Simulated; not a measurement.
The cost of calculations on As4O7

As4O7 has 11 atoms, and is taken here with a charge of −1 and with spin multiplicity 2. A run at the PBE0-D4/def2-SVP level (226 basis functions) took 24 s, on 4 threads of an Arm Neoverse V1, building on an earlier run. Every run below took under a minute.

Neighbour distances: As–As 2.68 Å, As–O 1.63 to 1.98 Å. Single points, run with an electronic-structure code. Settings: def2-SVP (226 functions); unrestricted; no search from other starts; started from an earlier run. Each one ran with 4 threads of an Arm Neoverse V1.

Method     Energy (hartree)  Wall time  Notes
PBE-D4     −9466.89796       13 s       also forces
r²SCAN-D4  −9468.45756       24 s
PBE0-D4    −9467.07726       24 s

No ratio to PBE-D4 is drawn for r²SCAN-D4 or PBE0-D4, since the runs differ in settings.

The PBE0-D4 run was launched with:
    dft run in.yaml --threads 4 --pin off --events-out ev --progress --plain --max-ram 6963MiB

Each time is the wall time of a single run on a host shared with other jobs, which makes it rough. The times of the program are those of a development build of December 2026. Results belong to these settings; their convergence is not shown here.
